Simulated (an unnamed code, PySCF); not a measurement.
# Timings for CH6N2Si: BLYP, CCSD(T) and more

CH6N2Si (SMILES C=N[SiH2]N) has 10 atoms, and is taken here as neutral and with spin multiplicity 1. A run at the CCSD(T)/def2-TZVPP level (219 basis functions) finished in 62 s in the unnamed code, on 2 threads of an Intel Xeon Platinum 8488C (Sapphire Rapids).

Neighbour distances include: Si–N 1.71 to 1.75 Å, C–N 1.26 Å, Si–H 1.48 to 1.49 Å, N–H 1.01 Å. Single points, computed with the unnamed code. Each one ran with 2 threads of an Intel Xeon Platinum 8488C (Sapphire Rapids).

| Method | Basis | Energy (hartree) | Correlation energy (hartree) | HOMO–LUMO gap (eV) | Dipole (D) | Wall time | Notes |
| --- | --- | --- | --- | --- | --- | --- | --- |
| BLYP-D4 | def2-TZVPP (219 functions) | −440.76198 | – | 3.69 | – | 2.1 s |  |
| revPBE-D4 | def2-TZVPP (219 functions) | −440.71573 | – | 3.69 | – | 2.1 s |  |
| B97M-V | def2-TZVPP (219 functions) | −440.71152 | – | 4.39 | – | 6.0 s |  |
| r²SCAN-D4 | def2-TZVPP (219 functions) | −440.69054 | – | 4.14 | 1.34 | 3.6 s | also forces |
| CAM-B3LYP-D4 | def2-TZVPP (219 functions) | −440.74672 | – | 8.77 | – | 3.0 s |  |
| HSE06-D4 | def2-TZVPP (219 functions) | −440.49107 | – | 5.36 | – | 2.7 s |  |
| PBE0-D4 | def2-TZVPP (219 functions) | −440.50619 | – | 6.16 | – | 2.3 s |  |
| PBE-QIDH | def2-TZVPP (219 functions) | −440.39558 | – | – | – | 4.8 s | 8 frozen orbitals |
| MP2 | def2-QZVPP (421 functions) | −440.05927 | −0.74777 | – | – | 19 s | 8 frozen orbitals |
| RPA@PBE | def2-TZVPP (219 functions) | −440.40882 | −1.16220 | – | – | 4.6 s | 8 frozen orbitals |
| CCSD(T) | def2-TZVPP (219 functions) | −440.05902 | −0.76434 | – | – | 62 s | 8 frozen orbitals |

On like hardware and at like settings, PBE-QIDH/def2-TZVPP took about 2.3 times as long as BLYP-D4/def2-TZVPP, RPA@PBE/def2-TZVPP about 2.2 times and CCSD(T)/def2-TZVPP about 29 times. No ratio to BLYP-D4/def2-TZVPP is drawn for r²SCAN-D4/def2-TZVPP or MP2/def2-QZVPP, since the runs differ in settings.

Another geometry was used too. Neighbour distances include: Si–N 1.72 to 1.77 Å, C–N 1.26 Å, Si–H 1.49 to 1.50 Å, N–H 1.01 Å. NMR calculation, computed with PySCF 2.14.0 (with in-house routines). Settings: pcSseg-2 (235 functions); density fitting. PBE0 result: mean C shielding 8.2 ppm, mean H shielding 26.41 ppm, HOMO–LUMO gap 6.09 eV.

The CCSD(T)/def2-TZVPP run was launched with `dft run in.yaml --threads 2 --pin off --events-out ev --progress --plain --max-ram 4352MiB`.

Times are wall-clock times, each measured once on a shared host, where other jobs can slow it. The unnamed code was a development build of December 2026, and later builds may differ in speed. Unless noted, its times include a search for a lower state from other starts. The results hold for the settings shown, and need not be converged.
